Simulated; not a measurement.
# The cost of calculations on C2H8I2O2Zn

C2H8I2O2Zn (SMILES C[OH+][Zn-2]([I])([I])[OH+]C) has 15 atoms, and is taken here as neutral and with spin multiplicity 1. A geometry optimisation at the PBE0-D4/def2-TZVP level (320 basis functions) needed 4.0 min, on 4 threads of an Arm Neoverse V1.

Neighbour distances at the start include: Zn–I 2.54 Å, Zn–O 2.11 Å, C–O 1.44 Å, O–H 0.98 Å. Geometry optimisations, run with an electronic-structure code. Settings: core potential. Each one ran with 4 threads of an Arm Neoverse V1.

| Method | Basis | Energy (hartree) | Dipole (D) | Wall time |
| --- | --- | --- | --- | --- |
| PBE-D4 | def2-SVP (179 functions) | −2605.40564 | 3.77 | 31 s |
| HF | def2-SVP (179 functions) | −2600.96952 | 7.57 | 93 s |
| PBE0-D4 | def2-TZVP (320 functions) | −2606.04600 | 4.67 | 4.0 min |

No ratio to PBE-D4/def2-SVP is drawn for PBE0-D4/def2-TZVP, since the runs differ in settings.

The PBE0-D4/def2-TZVP run was launched with `dft run input.yaml --threads 4 --pin off --max-ram 10240MiB --backend cpu --events-out ev --progress --plain --runs-dir out`.

Each time is the wall time of a single run on a shared host, where other jobs can slow it. The times of the program are those of a development build of December 2026. Unless noted, its times include a search for a lower state from other starts. The results hold for the settings shown, and need not be converged.
